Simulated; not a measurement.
# Cs2CaF4 at 2 levels of theory: results, times and hardware

The system is a crystal of composition Cs2CaF4. A relaxation of cell and atoms at the r²SCAN+rVV10 level (7 atoms, 6×6×6 k mesh) needed 2.0 min, on 4 threads of an Intel Xeon 6975P-C (Granite Rapids). Every run below took under five minutes.

Starting cell: 7 atoms, space group I-42m, edges of 7.090 Å, angles of 122.3°, 122.3° and 86.1°, 34.68 Å³ per atom. Relaxation of cell and atoms, run with an electronic-structure code. Settings: plane waves to 500 eV with PAW; a 6×6×6 k mesh; no spin polarisation. r²SCAN+rVV10 took 2.0 min on 4 threads of an Intel Xeon 6975P-C (Granite Rapids). Result: relaxed volume 31.02 Å³/atom, gap 6.01 eV.

Starting cell: 7 atoms, space group I-42m, edges of 6.581 Å, angles of 132.9°, 132.9° and 68.8°, 21.44 Å³ per atom. Relaxation of cell and atoms, computed with an electronic-structure code. Settings: plane waves to 420 eV with PAW; a 6×6×6 k mesh; no spin polarisation. PBEsol took 76 s on 4 threads of an Intel Xeon 6975P-C (Granite Rapids). Result: relaxed volume 34.68 Å³/atom, gap 5.51 eV.

The r²SCAN+rVV10 run was launched with `dft run input.yaml --threads 4 --pin off --max-ram 4608MiB --backend cpu --events-out ev --progress --plain --runs-dir out`.

Each time is the wall time of a single run on a shared host, where other jobs can slow it. The times of the program are those of a development build of December 2026. Gaps are read on the k mesh, which can miss the band edges. Results belong to these settings; their convergence is not shown here.
